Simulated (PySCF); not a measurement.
# C12H13N5: results and run times by method

C12H13N5 (SMILES Cc1nc2ccccc2n1NCn1cccn1) has 30 atoms, and is taken here as neutral and with spin multiplicity 1. An NMR calculation at the B3LYP/pcSseg-1 level (354 basis functions) finished in 2.7 min in PySCF, on 1 thread of an Intel Xeon Platinum 8375C (Ice Lake). Every run below took under five minutes.

Neighbour distances include: N–N 1.33 to 1.39 Å, C–N 1.30 to 1.45 Å, C–C 1.37 to 1.48 Å, N–H 1.02 Å. NMR calculations, computed with PySCF 2.14.0 (with in-house routines). Settings: pcSseg-1 (354 functions); density fitting. Each run used 1 thread of an Intel Xeon Platinum 8375C (Ice Lake).

| Method | Mean C shielding (ppm) | Mean H shielding (ppm) | HOMO–LUMO gap (eV) | Wall time |
| --- | --- | --- | --- | --- |
| PBE | 68.0 | 26.16 | 4.07 | 4.5 min |
| B3LYP | 64.3 | 26.36 | 5.56 | 2.7 min |
| PBE0 | 70.0 | 26.17 | 5.95 | 3.2 min |

With matching settings and hardware, B3LYP took about 0.59 times as long as PBE. A ratio under one can come from fewer iterations or a quieter host. No ratio to PBE is drawn for PBE0, because of possibly different loads on the hosts.

Each time is the wall time of a single run on a shared host, where other jobs can slow it. Results belong to these settings; their convergence is not shown here.
